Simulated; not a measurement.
# The cost of calculations on Si2H4OCl

Si2H4OCl (SMILES [O][SiH2][SiH2]Cl) has 8 atoms, and is taken here as neutral and with spin multiplicity 2. A run at the r²SCAN-D4/def2-SVP level (88 basis functions) finished in 2.4 s, on 2 threads of an Intel Xeon Platinum 8488C (Sapphire Rapids). Every run below took under ten seconds.

Neighbour distances: Si–Cl 1.98 Å, Si–Si 2.51 Å, Si–O 1.52 Å, Si–H 1.45 to 1.47 Å. Single points, computed with an electronic-structure code. Settings: unrestricted. Each run used 2 threads of an Intel Xeon Platinum 8488C (Sapphire Rapids).
- r²SCAN-D4 (def2-SVP, 88 functions; no search from other starts): 2.4 s; energy −1116.29376 hartree
- HF (STO-3G, 36 functions): 0.73 s; energy −1101.94625 hartree

No ratio is drawn from the two times, since the runs differ in settings.

The r²SCAN-D4/def2-SVP run was launched with `dft run input.yaml --threads 2 --pin off --max-ram 4350MiB --events-out events.jsonl --progress --plain --runs-dir runs`.

Each time is the wall time of a single run on a host shared with other jobs, which makes it rough. The times of the program are those of a development build of December 2026. Unless noted, its times include a search for a lower state from other starts. The results hold for the settings shown, and need not be converged.
